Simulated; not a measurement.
# What PBE and r²SCAN cost for Li3Ag

The system is a crystal of composition Li3Ag. A relaxation of cell and atoms at the r²SCAN level (8 atoms, 8×8×8 k mesh) took 73 s, on 1 thread of an Arm Neoverse V1. Every run below took under five minutes.

Starting cell: 8 atoms, space group Pm-3n, edges of 5.115 Å, angles of 90°, 16.73 Å³ per atom. Relaxations of cell and atoms, computed with an electronic-structure code. Settings: an 8×8×8 k mesh; no spin polarisation. Hardware for each run: 1 thread of an Arm Neoverse V1.
- PBE (plane waves to 420 eV with PAW): 43 s; relaxed volume 17.05 Å³/atom, no gap
- r²SCAN (plane waves to 500 eV with PAW): 73 s; relaxed volume 16.89 Å³/atom, no gap

No cost ratio is given, since the runs differ in settings.

The r²SCAN run was launched with `dft run input.yaml --threads 1 --pin off --max-ram 2560MiB --backend cpu --events-out ev --progress --plain --runs-dir out`.

Each time is the wall time of a single run on a host shared with other jobs, which makes it rough. The program was a development build of December 2026, and later builds may differ in speed. Results belong to these settings; their convergence is not shown here.
